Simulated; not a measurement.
# Ta12BN20 at 3 levels of theory: results, times and hardware

The system is a supercell of composition Ta12BN20 with a charge of +1 per cell. A run at the HSE06 level (33 atoms, 1×1×1 shifted k mesh) finished in 32 s, on 8 threads of an Arm Neoverse V2, building on an earlier run.

Cell: 33 atoms, edges of 5.462, 10.924 and 10.235 Å, angles of 90°, 90° and 138.4°, 12.28 Å³ per atom. Single points with forces, computed with an electronic-structure code. Settings: a 1×1×1 shifted k mesh; no spin polarisation. Each run used 8 threads of an Arm Neoverse V2.

| Method | Basis | Gap (eV) | Largest force (eV/Å) | Wall time | Notes |
| --- | --- | --- | --- | --- | --- |
| LDA | PAW (an earlier set), 420 eV | 1.15 | 0.251 | 2.7 s |  |
| r²SCAN | PAW (an earlier set), 500 eV | 1.46 | 0.218 | 5.2 s |  |
| HSE06 | PAW (an earlier set), 420 eV | 2.14 | 0.303 | 32 s | started from an earlier run; also populations and analysis of states |

No ratio to LDA is drawn for r²SCAN or HSE06, since the runs differ in settings. The gap is 0.99 eV wider with HSE06 than with LDA. At one k point in this cell, the results of HSE06 may be off.

The HSE06 run was launched with `dft run input.yaml --threads 8 --pin off --max-ram 19783MiB --backend cpu --events-out ev --progress --plain --runs-dir out`.

Times are wall-clock times, each measured once on a shared host, where other jobs can slow it. The times of the program are those of a development build of December 2026. Gaps lie between the cell's highest filled and lowest empty level on the k mesh. The 1×1×1 mesh is coarse, and a denser one would cost more. Results belong to these settings; their convergence is not shown here.
